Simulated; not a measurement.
# C3H9NSi at 2 levels of theory: results, times and hardware

C3H9NSi (SMILES CCC(=N)[SiH3]) has 14 atoms, and is taken here as neutral and with spin multiplicity 3, which need not be its ground state. A run at the r²SCAN0-D3(BJ)-ATM/aug-pcseg-2 level (441 basis functions) took 99 s, on 4 threads of an Arm Neoverse V1. Every run below took under five minutes.

Neighbour distances include: Si–C 1.90 Å, C–N 1.27 Å, C–C 1.50 to 1.52 Å, Si–H 1.48 to 1.49 Å. Single point with forces, run with an electronic-structure code. Settings: aug-pcseg-2 (441 functions); unrestricted. r²SCAN0-D3(BJ)-ATM took 99 s on 4 threads of an Arm Neoverse V1. Result: energy −463.73660 hartree, dipole 1.93 D.

Another geometry was used too. Neighbour distances include: Si–C 2.00 Å, C–N 1.33 Å, C–C 1.58 to 1.60 Å, Si–H 1.55 to 1.56 Å. The geometry need not be a minimum. Single point, computed with an electronic-structure code. Settings: def2-SVP (119 functions); restricted open-shell. PBE0 took 13 s on 4 threads of an Arm Neoverse V1. Result: energy −463.23518 hartree.

The r²SCAN0-D3(BJ)-ATM/aug-pcseg-2 run was launched with `dft run in.yaml --threads 4 --pin off --events-out ev --progress --plain --max-ram 10444MiB`.

Times are wall-clock times, each measured once on a shared host, where other jobs can slow it. The program was a development build of December 2026, and later builds may differ in speed. Unless noted, its times include a search for a lower state from other starts. Results belong to these settings; their convergence is not shown here.
